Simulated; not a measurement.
# How long does r²SCAN take for C3H3ClF2?

C3H3ClF2 (SMILES C=C(Cl)C(F)F) has 9 atoms, and is taken here as neutral and with spin multiplicity 1. A run at the r²SCAN-D4/def2-SVP level (103 basis functions) needed 1.7 s, on 2 threads of an Arm Neoverse V2. Every run below took under ten seconds.

Neighbour distances: C–Cl 1.73 Å, C–F 1.35 to 1.36 Å, C–C 1.32 to 1.51 Å, C–H 1.07 to 1.10 Å. Single points, run with an electronic-structure code. Each run used 2 threads of an Arm Neoverse V2.

| Method | Basis | Energy (hartree) | Wall time | Notes |
| --- | --- | --- | --- | --- |
| r²SCAN-D4 | def2-SVP (103 functions) | −775.41209 | 1.7 s | no search from other starts |
| HF | STO-3G (37 functions) | −764.56297 | 0.14 s |  |

No cost ratio is given, since the runs differ in settings.

The r²SCAN-D4/def2-SVP run was launched with `dft run input.yaml --threads 2 --pin off --max-ram 4350MiB --events-out events.jsonl --progress --plain --runs-dir runs`.

Each time is the wall time of a single run on a host shared with other jobs, which makes it rough. The times of the program are those of a development build of December 2026. Unless noted, its times include a search for a lower state from other starts. Results belong to these settings; their convergence is not shown here.
